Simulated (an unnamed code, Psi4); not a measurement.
# CH4AlCl at 2 levels of theory: results, times and hardware

CH4AlCl has 7 atoms, and is taken here with a charge of +1 and with spin multiplicity 2. A run at the PBE0/def2-TZVPD level (162 basis functions) finished in 11 s in the unnamed code, on 2 threads of an Intel Xeon at 2.5 GHz (Skylake/Cascade Lake).

Neighbour distances: Al–Cl 2.11 Å, Al–C 1.94 Å, Al–H 1.58 Å, C–H 1.09 Å. Single point, computed with the unnamed code. Settings: def2-TZVPD (162 functions); unrestricted. PBE0 took 11 s on 2 threads of an Intel Xeon at 2.5 GHz (Skylake/Cascade Lake). Result: energy −742.55060 hartree.

Another geometry was used too. Neighbour distances: Al–Cl 2.12 Å, Al–C 1.94 Å, Al–H 1.58 Å, C–H 1.09 to 1.10 Å. Single point, run with Psi4 1.11. Settings: 6-31G** (73 functions); unrestricted; density fitting; Cartesian functions; r²SCAN-D4. Result: energy −742.72430 hartree.

The PBE0/def2-TZVPD run was launched with `dft run input.yaml --threads 2 --pin off --max-ram 4350MiB --events-out events.jsonl --progress --plain --runs-dir runs`.

Each time is the wall time of a single run on a host shared with other jobs, which makes it rough. The times of the unnamed code are those of a development build of December 2026. Unless noted, its times include a search for a lower state from other starts. The results hold for the settings shown, and need not be converged.
